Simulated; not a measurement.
# What PBE and G₀W₀@PBE cost for CdBr2

The system is a crystal of composition CdBr2. A run at the G₀W₀@PBE level (3 atoms, 4×4×4 k mesh) took 7.9 min, on 2 threads of an Arm Neoverse V1.

Cell: 3 atoms, space group R3m, edges of 7.022 Å, angles of 31.7°, 28.33 Å³ per atom. Single points, run with an electronic-structure code. Settings: no spin polarisation.
- PBE (plane waves to 420 eV with PAW; 6×6×6 mesh; also forces and stress): 2.3 s on 4 threads of an Arm Neoverse N1; gap 2.21 eV, pressure 2.2 GPa, largest force 0.094 eV/Å
- r²SCAN (plane waves to 500 eV with PAW; 6×6×6 mesh; also forces and stress): 2.9 s on 4 threads of an Arm Neoverse V2; gap 2.74 eV, pressure 0.9 GPa, largest force 0.010 eV/Å
- HSE06 (plane waves to 420 eV with PAW; 4×4×4 mesh; also forces and stress): 14 s on 4 threads of an Arm Neoverse V2; gap 3.32 eV, pressure 1.2 GPa, largest force 0.099 eV/Å
- G₀W₀@HSE06 (plane waves to 420 eV with PAW; 4×4×4 mesh; 319 empty bands; screening to 140 eV; contour deformation): 11 min on 2 threads of an Arm Neoverse V1; gap 4.24 eV
- G₀W₀@LDA (plane waves to 420 eV with PAW; 4×4×4 mesh; 319 empty bands; screening to 140 eV; contour deformation): 8.0 min on 2 threads of an Arm Neoverse V1; gap 3.49 eV
- G₀W₀@PBE (plane waves to 420 eV with PAW; 4×4×4 mesh; 319 empty bands; screening to 140 eV; contour deformation): 7.9 min on 2 threads of an Arm Neoverse V1; gap 3.64 eV

No ratio to PBE is drawn for the higher levels, since the runs differ in hardware and settings. The 4.24 eV of G₀W₀@HSE06 is a quasiparticle gap; its starting point has 3.32 eV.

The G₀W₀@PBE run was launched with `dft run input.yaml --threads 2 --pin off --max-ram 3686MiB --backend cpu --events-out ev --progress --plain --runs-dir out`.

Each time is the wall time of a single run on a shared host, where other jobs can slow it. The times of the program are those of a development build of December 2026. Gaps are read on the k mesh, which can miss the band edges. Results belong to these settings; their convergence is not shown here.
